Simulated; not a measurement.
# Timings for CHGeO: PBE, CCSDT(Q) and more

CHGeO has 4 atoms, and is taken here with a charge of +1 and with spin multiplicity 1. A run at the CCSDT(Q)/cc-pVDZ level (60 basis functions) finished in 18 s, on 1 thread of an Arm Neoverse V1. Every run below took under a minute.

Neighbour distances: C–O 1.13 Å, Ge–H 1.60 Å. No bond of normal length joins CO and GeH, which come within 2.66 Å. Single points, run with an electronic-structure code. Hardware for each run: 1 thread of an Arm Neoverse V1.

| Method | Basis | Energy (hartree) | Correlation energy (hartree) | HOMO–LUMO gap (eV) | Wall time | Notes |
| --- | --- | --- | --- | --- | --- | --- |
| PBE | cc-pVDZ (60 functions) | −2190.10466 | – | 2.65 | 1.0 s |  |
| B97M-V | cc-pVDZ (60 functions) | −2190.13847 | – | – | 4.5 s |  |
| r²SCAN | cc-pVDZ (60 functions) | −2190.46535 | – | – | 2.7 s | also forces |
| HF | cc-pVDZ (60 functions) | −2188.36043 | – | – | 1.8 s | unrestricted |
| B3LYP | cc-pVDZ (60 functions) | −2190.59941 | – | – | 1.4 s |  |
| HSE06 | cc-pVDZ (60 functions) | −2190.15114 | – | – | 1.6 s |  |
| PBE0 | cc-pVDZ (60 functions) | −2190.15552 | – | 4.75 | 1.8 s | also forces |
| B2PLYP | cc-pVDZ (60 functions) | −2190.04439 | – | – | 2.3 s | 16 frozen orbitals |
| MP2 | 6-31G (49 functions) | −2188.36991 | −0.39316 | – | 2.2 s | 11 frozen orbitals; unrestricted; also forces |
| RPA@PBE | cc-pVDZ (60 functions) | −2188.88685 | −0.56325 | – | 2.2 s | 16 frozen orbitals |
| MRCISD+Q(8,8) | cc-pVDZ (60 functions) | −2188.74085 | – | – | 16 s | frozen core |
| CCSD(T) | cc-pVDZ (60 functions) | −2188.74026 | −0.37983 | – | 3.0 s | 16 frozen orbitals; also forces |
| BCCD(T) | cc-pVDZ (60 functions) | −2188.74041 | −0.37998 | – | 1.3 s | 16 frozen orbitals |
| CCSDT(Q) | cc-pVDZ (60 functions) | −2188.74208 | −0.38165 | – | 18 s | 16 frozen orbitals |

At the same numerical settings on the same kind of machine, MRCISD+Q(8,8)/cc-pVDZ took about 15 times as long as PBE/cc-pVDZ, BCCD(T)/cc-pVDZ about 1.3 times and CCSDT(Q)/cc-pVDZ about 18 times. No ratio to PBE/cc-pVDZ is drawn for some of the others, since the runs differ in settings. CCSDT(Q)/cc-pVDZ lies 1.82 millihartree below CCSD(T)/cc-pVDZ.

The CCSDT(Q)/cc-pVDZ run was launched with `dft run in.yaml --threads 1 --pin off --events-out ev --progress --plain --max-ram 2393MiB`.

Times are wall-clock times, each measured once on a host shared with other jobs, which makes it rough. The times of the program are those of a development build of December 2026. Unless noted, its times include a search for a lower state from other starts. Results belong to these settings; their convergence is not shown here.
